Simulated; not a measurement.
# C2InO2: results and run times by method

C2InO2 (SMILES O=[C]1[C]2[O][In]21) has 5 atoms, and is taken here as neutral and with spin multiplicity 2. A run at the MP2/def2-TZVPP level (174 basis functions) took 25 s, on 1 thread of an Arm Neoverse V1. Every run below took under a minute.

Neighbour distances: In–O 2.45 Å, In–C 2.60 to 2.62 Å, C–O 1.21 to 1.25 Å, C–C 1.37 Å. Single points, computed with an electronic-structure code. Settings: unrestricted; core potential. Each one ran with 1 thread of an Arm Neoverse V1.
- PBE0 (def2-TZVPD, 210 functions; also forces): 29 s; energy −416.58988 hartree, dipole 4.84 D
- MP2 (def2-TZVPP, 174 functions; 8 frozen orbitals): 25 s; energy −415.70188 hartree, correlation energy −1.00283 hartree
- CCSD(T) (def2-SVP, 82 functions; 8 frozen orbitals): 45 s; energy −415.13830 hartree, correlation energy −0.71922 hartree

No ratio to PBE0/def2-TZVPD is drawn for MP2/def2-TZVPP or CCSD(T)/def2-SVP, since the runs differ in settings. ⟨S²⟩ of the unrestricted determinant reaches 1.19, against 0.75 for a pure spin state.

Another geometry was used too. Neighbour distances: In–O 2.27 Å, In–C 2.57 to 2.71 Å, C–O 1.21 to 1.26 Å, C–C 1.30 Å. Single point, run with an electronic-structure code. Settings: def2-SVP (82 functions); unrestricted; no search from other starts; core potential. r²SCAN-D4 took 5.7 s on 1 thread of an Arm Neoverse V1. Result: energy −416.52522 hartree.

The MP2/def2-TZVPP run was launched with `dft run input.yaml --threads 1 --pin off --max-ram 2610MiB --events-out events.jsonl --progress --plain --runs-dir runs`.

Each time is the wall time of a single run on a host shared with other jobs, which makes it rough. The program was a development build of December 2026, and later builds may differ in speed. Unless noted, its times include a search for a lower state from other starts. Results belong to these settings; their convergence is not shown here.
